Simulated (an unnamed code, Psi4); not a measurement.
Si2H6O2: results and run times by method

Si2H6O2 has 10 atoms, and is taken here with a charge of −1 and with spin multiplicity 2.

Neighbour distances: Si–Si 2.38 Å, Si–O 1.76 Å, Si–H 1.52 to 1.53 Å, O–H 0.97 Å. Single points, run with the unnamed code. Settings: def2-SVP (94 functions); unrestricted. Each one ran with 1 thread of an Intel Xeon 6975P-C (Granite Rapids).

Method  Energy (hartree)  Wall time
PBE     −732.31164        2.1 s
HF      −730.79051        1.5 s

No cost ratio is given, because of searches for a lower state.

Another geometry was used too. Neighbour distances: Si–Si 2.36 Å, Si–O 1.69 Å, Si–H 1.49 to 1.50 Å, O–H 0.96 Å. Single point, computed with Psi4 1.11. Settings: def2-SVPD (142 functions); unrestricted; density fitting. PBE0 result: energy −732.40086 hartree.

The highest filled level lies above zero in at least one run, where the extra charge is then held only by the finite basis.

The PBE0/def2-SVPD run was launched with:
    psi4 calc.in calc.out -n 1

Times are wall-clock times, each measured once on a shared host, where other jobs can slow it. The times of the unnamed code are those of a development build of December 2026. Unless noted, its times include a search for a lower state from other starts. Results belong to these settings; their convergence is not shown here.
